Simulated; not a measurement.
# What PBE and HSE06 cost for CaSi63C63

The system is a supercell of composition CaSi63C63 with a charge of −2 per cell. A run at the HSE06 level (127 atoms, 1×1×1 shifted k mesh) needed 1.8 min, on one NVIDIA H100 GPU and 4 threads of an AMD EPYC 7R13 (Zen 3), building on an earlier run. Every run below took under five minutes.

Cell: 127 atoms, edges of 12.388 Å, angles of 60°, 10.58 Å³ per atom. Single points with forces, run with an electronic-structure code. Settings: spin-polarised; total moment held. Hardware for each run: one NVIDIA H100 GPU and 4 threads of an AMD EPYC 7R13 (Zen 3).
- PBE (plane waves to 420 eV with PAW (an earlier set); 1×1×1 shifted mesh; started from an earlier run): 4.5 s; gap 0.04 eV, largest force 0.019 eV/Å, net moment 2.00 μB
- r²SCAN (plane waves to 500 eV with PAW (an earlier set); 2×2×2 shifted mesh): 23 s; no gap, largest force 0.661 eV/Å, net moment 2.00 μB
- HSE06 (plane waves to 420 eV with PAW (an earlier set); 1×1×1 shifted mesh; started from an earlier run; also populations, field gradients and analysis of states): 1.8 min; largest force 0.228 eV/Å

No ratio to PBE is drawn for r²SCAN or HSE06, since the runs differ in settings. At one k point in this cell, the results of HSE06 may be off.

Times are wall-clock times, each measured once on a host shared with other jobs, which makes it rough. Other jobs may have used the GPU too. The program was a development build of December 2026, and later builds may differ in speed. With spin, its times can include a search for a lower state. Gaps lie between the cell's highest filled and lowest empty level on the k mesh. Results belong to these settings; their convergence is not shown here.
